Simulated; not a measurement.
How long does r²SCAN take for C2H4MgO?

C2H4MgO has 8 atoms, and is taken here as neutral and with spin multiplicity 1. A run at the r²SCAN-D4/def2-SVP level (80 basis functions) finished in 0.99 s, on 1 thread of an Intel Xeon 6975P-C (Granite Rapids). Every run below took under ten seconds.

Neighbour distances include: Mg–O 1.97 Å, Mg–C 2.09 to 2.41 Å, C–O 1.24 Å, C–C 1.24 Å. No bond of normal length joins C2H2MgO, H and H, which come within 0.83 Å. Single points, computed with an electronic-structure code. Each run used 1 thread of an Intel Xeon 6975P-C (Granite Rapids).

Method     Basis                    Energy (hartree)  Wall time  Notes
r²SCAN-D4  def2-SVP (80 functions)  −353.51838        0.99 s     no search from other starts
HF         STO-3G (28 functions)    −347.93094        0.12 s

No ratio is drawn from the two times, since the runs differ in settings.

The r²SCAN-D4/def2-SVP run was launched with:
    dft run input.yaml --threads 1 --pin off --max-ram 2610MiB --events-out events.jsonl --progress --plain --runs-dir runs

Each time is the wall time of a single run on a shared host, where other jobs can slow it. The times of the program are those of a development build of December 2026. Unless noted, its times include a search for a lower state from other starts. The results hold for the settings shown, and need not be converged.
